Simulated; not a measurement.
# What PBE and CCSD(T) cost for C2H2BS

C2H2BS has 6 atoms, and is taken here as neutral and with spin multiplicity 2. A run at the CCSD(T)/def2-TZVPP level (163 basis functions) took 42 s, on 2 threads of an Arm Neoverse V1. Every run below took under a minute.

Neighbour distances: B–S 1.62 Å, C–C 1.30 Å, B–C 1.44 Å, C–H 1.09 Å. Single points, computed with an electronic-structure code. Settings: def2-TZVPP (163 functions); unrestricted. Each run used 2 threads of an Arm Neoverse V1.
- PBE-D4: 2.7 s; energy −500.14491 hartree
- r²SCAN-D4: 7.0 s; energy −500.36558 hartree
- B3LYP-D4: 4.0 s; energy −500.48499 hartree
- PBE0-D4: 4.2 s; energy −500.18181 hartree
- ωB97M-V: 12 s; energy −500.38295 hartree
- CCSD(T) (8 frozen orbitals): 42 s; energy −499.72923 hartree, correlation energy −0.60210 hartree

No ratio to PBE-D4 is drawn for the higher levels, because of different settings or searches for a lower state. ⟨S²⟩ of the unrestricted determinant reaches 1.03, against 0.75 for a pure spin state.

The CCSD(T) run was launched with `dft run in.yaml --threads 2 --pin off --events-out ev --progress --plain --max-ram 4352MiB`.

Each time is the wall time of a single run on a host shared with other jobs, which makes it rough. The times of the program are those of a development build of December 2026. Unless noted, its times include a search for a lower state from other starts. Results belong to these settings; their convergence is not shown here.
